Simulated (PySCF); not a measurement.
# C7H10OSSi at 2 levels of theory: results, times and hardware

C7H10OSSi (SMILES CC(=O)C[SiH2]c1cccs1) has 20 atoms, and is taken here as neutral and with spin multiplicity 1. A run at the B3LYP/def2-SVP level (198 basis functions) finished in 15 s in PySCF, on 1 thread of an AMD EPYC 7B13 (Zen 3). Every run below took under a minute.

Neighbour distances include: C–S 1.72 to 1.74 Å, Si–C 1.87 to 1.91 Å, C–O 1.21 Å, C–C 1.36 to 1.51 Å. NMR calculation, computed with PySCF 2.14.0 (with in-house routines). Settings: pcSseg-1 (234 functions); density fitting. B97-2 took 41 s on 1 thread of an AMD EPYC 7B13 (Zen 3). Result: mean C shielding 69.5 ppm, mean H shielding 27.44 ppm, HOMO–LUMO gap 5.80 eV.

The geometry is the same as above. Single point, computed with PySCF 2.14.0 (with in-house routines). Settings: def2-SVP (198 functions); density fitting. B3LYP took 15 s on 1 thread of an AMD EPYC 7B13 (Zen 3). Result: energy −1035.23257 hartree, HOMO–LUMO gap 5.72 eV, dipole 2.97 D.

Times are wall-clock times, each measured once on a host shared with other jobs, which makes it rough. The results hold for the settings shown, and need not be converged.
